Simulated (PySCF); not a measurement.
What PBE0 and B3LYP cost for C5H7ClGaN

C5H7ClGaN (SMILES Clc1cc[n+]([GaH3-])cc1) has 15 atoms, and is taken here as neutral and with spin multiplicity 1. An NMR calculation at the B3LYP/pcSseg-1 level (202 basis functions) took 29 s in PySCF, on 1 thread of an Arm Neoverse V1.

Neighbour distances include: Ga–N 2.13 Å, C–Cl 1.72 Å, C–N 1.34 Å, C–C 1.39 Å. NMR calculations, computed with PySCF 2.14.0 (with in-house routines). Settings: pcSseg-1 (202 functions); density fitting. Hardware for each run: 1 thread of an Arm Neoverse V1.

Method  Mean C shielding (ppm)  Mean H shielding (ppm)  HOMO–LUMO gap (eV)  Wall time  Notes
B3LYP   32.0                    24.82                   4.73                29 s
PBE0    37.1                    24.66                   5.95                29 s       continuum solvent, tetrahydrofuran

No ratio is drawn from the two times, since the runs differ in settings.

Each time is the wall time of a single run on a host shared with other jobs, which makes it rough. The results hold for the settings shown, and need not be converged.
